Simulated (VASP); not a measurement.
# How long does r²SCAN take for PrTa?

The system is a periodic cell of composition PrTa. A run at the r²SCAN level (2 atoms, 2×2×2 shifted k mesh) needed 58 s in VASP, with 1 MPI rank on an AMD EPYC 7R13 (Zen 3). Every run below took under a minute.

Cell: 2 atoms, space group P1, edges of 3.507, 3.641 and 3.762 Å, angles of 91.3°, 89.9° and 90.3°, 24.01 Å³ per atom. Single points with forces and stress, run with VASP 6.6.1. Settings: a 2×2×2 shifted k mesh; no spin polarisation. Each one ran with 1 MPI rank on an AMD EPYC 7R13 (Zen 3).
- PBE (plane waves to 600 eV with PAW (Pr, Ta_pv); also fields on a grid): 17 s; pressure 0.6 GPa, largest force 0.865 eV/Å
- r²SCAN (plane waves to 800 eV with PAW (Pr, Ta_pv)): 58 s; pressure −0.8 GPa, largest force 0.654 eV/Å

No ratio is drawn from the two times, since the runs differ in settings. The forces show that the atoms are well away from equilibrium. The time of r²SCAN includes a first step with PBE, which took 18 s. A busy host probably lengthened the runs of PBE and r²SCAN.

Each step of the r²SCAN run was launched with `mpirun -np 1 vasp_std > vasp.out`.

Times are wall-clock times, each measured once on a host shared with other jobs, which makes it rough. The 2×2×2 mesh is coarse, and a denser one would cost more. The results hold for the settings shown, and need not be converged.
